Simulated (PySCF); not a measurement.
# C3F5NO at 2 levels of theory: results, times and hardware

C3F5NO (SMILES N#CC(F)(F)OC(F)(F)F) has 10 atoms, and is taken here as neutral and with spin multiplicity 1. An NMR calculation at the PBE0/pcSseg-1 level (170 basis functions) needed 31 s in PySCF, on 1 thread of an Arm Neoverse N1. Every run below took under a minute.

Neighbour distances: C–F 1.32 to 1.34 Å, C–O 1.35 to 1.40 Å, C–N 1.14 Å, C–C 1.48 Å. NMR calculations, computed with PySCF 2.14.0 (with in-house routines). Settings: pcSseg-1 (170 functions); density fitting. Each run used 1 thread of an Arm Neoverse N1.
- PBE0 (also field gradients): 31 s; mean C shielding 68.0 ppm, HOMO–LUMO gap 10.16 eV
- ωB97X: 37 s; mean C shielding 70.0 ppm, HOMO–LUMO gap 15.04 eV

No ratio is drawn from the two times, since the runs differ in settings.

Each time is the wall time of a single run on a shared host, where other jobs can slow it. Results belong to these settings; their convergence is not shown here.
